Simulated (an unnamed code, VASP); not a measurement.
# The cost of calculations on Rb2VCl6

The system is a crystal of composition Rb2VCl6. A run at the r²SCAN level (9 atoms, 6×6×6 k mesh) needed 17 min in VASP, with 1 MPI rank on an Intel Xeon.

Starting cell: 9 atoms, space group Fm-3m, edges of 7.015 Å, angles of 60°, 27.12 Å³ per atom. Relaxation of cell and atoms, computed with the unnamed code. Further output: populations. Settings: plane waves to 420 eV with PAW; an 8×8×8 k mesh; spin-polarised; PBE. Result: relaxed volume 29.08 Å³/atom, no gap, net moment 1.00 μB.

Another cell: 9 atoms, space group Fm-3m, edges of 6.963 Å, angles of 60°, 26.53 Å³ per atom. Single point with forces and stress, run with VASP 6.6.1. Settings: plane waves to 520 eV with PAW (Cl, Rb_sv, V_sv); a 6×6×6 k mesh; no spin polarisation. r²SCAN took 17 min with 1 MPI rank on an Intel Xeon. Result: no gap, pressure −1.4 GPa, largest force 0.677 eV/Å.

The forces show that the atoms are well away from equilibrium. The time of r²SCAN includes a first step with PBE, which took 4.1 min.

Each step of the r²SCAN run was launched with `mpirun -np 1 vasp_std > vasp.out`.

Times are wall-clock times, each measured once on a host shared with other jobs, which makes it rough. The results hold for the settings shown, and need not be converged.
